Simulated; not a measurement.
# SnGeNH2F at 2 levels of theory: results, times and hardware

SnGeNH2F has 6 atoms, and is taken here as neutral and with spin multiplicity 1. A run at the r²SCAN-D4/def2-SVP level (96 basis functions) needed 2.5 s, on 1 thread of an Intel Xeon Platinum 8259CL (Cascade Lake). Every run below took under ten seconds.

Neighbour distances: Sn–F 2.06 Å, Ge–N 1.65 Å, Sn–H 1.89 Å, N–H 1.01 Å. No bond of normal length joins SnHF and GeNH, which come within 2.65 Å. Single points, computed with an electronic-structure code. Each run used 1 thread of an Intel Xeon Platinum 8259CL (Cascade Lake).
- r²SCAN-D4 (def2-SVP, 96 functions; no search from other starts; core potential): 2.5 s; energy −2446.71398 hartree, HOMO–LUMO gap 1.92 eV
- HF (STO-3G, 57 functions): 1.5 s; energy −8167.88816 hartree

No ratio is drawn from the two times, since the runs differ in settings.

The r²SCAN-D4/def2-SVP run was launched with `dft run input.yaml --threads 1 --pin off --max-ram 2610MiB --events-out events.jsonl --progress --plain --runs-dir runs`.

Each time is the wall time of a single run on a shared host, where other jobs can slow it. The times of the program are those of a development build of December 2026. Unless noted, its times include a search for a lower state from other starts. Results belong to these settings; their convergence is not shown here.
